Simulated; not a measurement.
# How long does r²SCAN take for AlBSnSiH2?

AlBSnSiH2 (SMILES B=[Si]1[AlH][Sn]1) has 6 atoms, and is taken here as neutral and with spin multiplicity 1. A run at the r²SCAN-D4/def2-SVP level (86 basis functions) needed 1.9 s, on 1 thread of an Intel Xeon 6975P-C (Granite Rapids). Every run below took under ten seconds.

Neighbour distances include: Sn–Si 2.52 Å, Al–Sn 2.53 Å, Al–Si 2.59 Å, B–Si 1.82 Å. Single points, run with an electronic-structure code. Each one ran with 1 thread of an Intel Xeon 6975P-C (Granite Rapids).
- r²SCAN-D4 (def2-SVP, 86 functions; no search from other starts; core potential): 1.9 s; energy −771.99499 hartree, HOMO–LUMO gap 0.95 eV
- HF (STO-3G, 52 functions): 1.8 s; energy −6513.18137 hartree

No ratio is drawn from the two times, since the runs differ in settings.

The r²SCAN-D4/def2-SVP run was launched with `dft run input.yaml --threads 1 --pin off --max-ram 2610MiB --events-out events.jsonl --progress --plain --runs-dir runs`.

Each time is the wall time of a single run on a shared host, where other jobs can slow it. The program was a development build of December 2026, and later builds may differ in speed. Unless noted, its times include a search for a lower state from other starts. Results belong to these settings; their convergence is not shown here.
